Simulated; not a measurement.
# How long does CCSD(T) take for C8H18?

C8H18 has 26 atoms, and is taken here with a charge of −1 and with spin multiplicity 2. A run at the CCSD(T)/3-21G level (108 basis functions) needed 88 s, on 1 thread of an AMD EPYC 9R45 (Zen 5). Every run below took under five minutes.

Neighbour distances: C–C 1.52 to 1.54 Å, C–H 1.09 to 1.10 Å. Single points, computed with an electronic-structure code. Settings: 3-21G (108 functions); unrestricted. Hardware for each run: 1 thread of an AMD EPYC 9R45 (Zen 5).
- MP2 (8 frozen orbitals): 6.6 s; energy −312.24027 hartree, correlation energy −0.77914 hartree
- CCSD (8 frozen orbitals): 49 s; energy −312.33057 hartree, correlation energy −0.86944 hartree
- CCSD(T) (8 frozen orbitals): 88 s; energy −312.35592 hartree, correlation energy −0.89479 hartree

No ratio to MP2 is drawn for CCSD or CCSD(T), because of searches for a lower state. MP2 gives 87 % of the correlation energy of CCSD(T).

The CCSD(T) run was launched with `dft run in.yaml --threads 1 --pin off --max-ram 3480MiB --events-out events.jsonl --progress --plain --runs-dir runs`.

Times are wall-clock times, each measured once on a shared host, where other jobs can slow it. The program was a development build of December 2026, and later builds may differ in speed. Unless noted, its times include a search for a lower state from other starts. The results hold for the settings shown, and need not be converged.
